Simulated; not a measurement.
# FeBr2: results and run times by method

FeBr2 has 3 atoms, and is taken here as neutral and with spin multiplicity 5, which need not be its ground state. A run at the CCSD(T)/def2-SVP level (95 basis functions) finished in 79 s, on 2 threads of an Intel Xeon Platinum 8375C (Ice Lake), building on an earlier run. Every run below took under five minutes.

Neighbour distances: Fe–Br 2.27 Å. Single points, run with an electronic-structure code. Settings: unrestricted; no search from other starts; started from an earlier run. Hardware for each run: 2 threads of an Intel Xeon Platinum 8375C (Ice Lake).

| Method | Basis | Energy (hartree) | Correlation energy (hartree) | Wall time | Notes |
| --- | --- | --- | --- | --- | --- |
| LDA | def2-TZVP (141 functions) | −6402.57381 | – | 13 s |  |
| BLYP-D4 | def2-TZVP (141 functions) | −6412.27298 | – | 8.0 s |  |
| r²SCAN-D4 | def2-TZVP (141 functions) | −6412.10904 | – | 52 s |  |
| HF | def2-TZVP (141 functions) | −6407.42814 | – | 16 s |  |
| B3LYP-D4 | def2-TZVP (141 functions) | −6412.24630 | – | 14 s |  |
| BHLYP-D4 | def2-TZVP (141 functions) | −6412.11597 | – | 19 s |  |
| HSE06-D4 | def2-TZVP (141 functions) | −6411.34223 | – | 14 s |  |
| PBE-QIDH | def2-TZVP (141 functions) | −6410.55210 | – | 42 s | 23 frozen orbitals |
| MP2 | def2-TZVP (141 functions) | −6408.38290 | −0.95476 | 9.0 s | 23 frozen orbitals |
| RPA@PBE | def2-TZVP (141 functions) | −6408.75991 | −1.47054 | 18 s | 23 frozen orbitals |
| CCSD(T) | def2-SVP (95 functions) | −6407.36153 | −0.73548 | 79 s | 23 frozen orbitals |

No ratio to LDA/def2-TZVP is drawn for the higher levels, because of different settings or a start from an earlier run.

The CCSD(T)/def2-SVP run was launched with `dft run in.yaml --threads 2 --pin off --events-out ev --progress --plain --max-ram 4352MiB`.

Times are wall-clock times, each measured once on a host shared with other jobs, which makes it rough. The times of the program are those of a development build of December 2026. The results hold for the settings shown, and need not be converged.
